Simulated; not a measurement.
What HF and r²SCAN cost for AlBSi2H5F

AlBSi2H5F has 10 atoms, and is taken here as neutral and with spin multiplicity 1. A run at the r²SCAN-D4/def2-SVP level (107 basis functions) needed 1.1 s, on 2 threads of an Intel Xeon 6975P-C (Granite Rapids). Every run below took under ten seconds.

Neighbour distances include: Si–Si 2.29 Å, Al–Si 2.74 Å, Al–F 1.68 Å, B–Si 1.94 Å. Single points, run with an electronic-structure code. Each one ran with 2 threads of an Intel Xeon 6975P-C (Granite Rapids).

Method     Basis                     Energy (hartree)  HOMO–LUMO gap (eV)  Wall time  Notes
r²SCAN-D4  def2-SVP (107 functions)  −948.56857        1.01                1.1 s      no search from other starts
HF         STO-3G (42 functions)     −935.44771        –                   0.14 s

No ratio is drawn from the two times, since the runs differ in settings.

The r²SCAN-D4/def2-SVP run was launched with:
    dft run input.yaml --threads 2 --pin off --max-ram 4350MiB --events-out events.jsonl --progress --plain --runs-dir runs

Each time is the wall time of a single run on a shared host, where other jobs can slow it. The times of the program are those of a development build of December 2026. Unless noted, its times include a search for a lower state from other starts. Results belong to these settings; their convergence is not shown here.
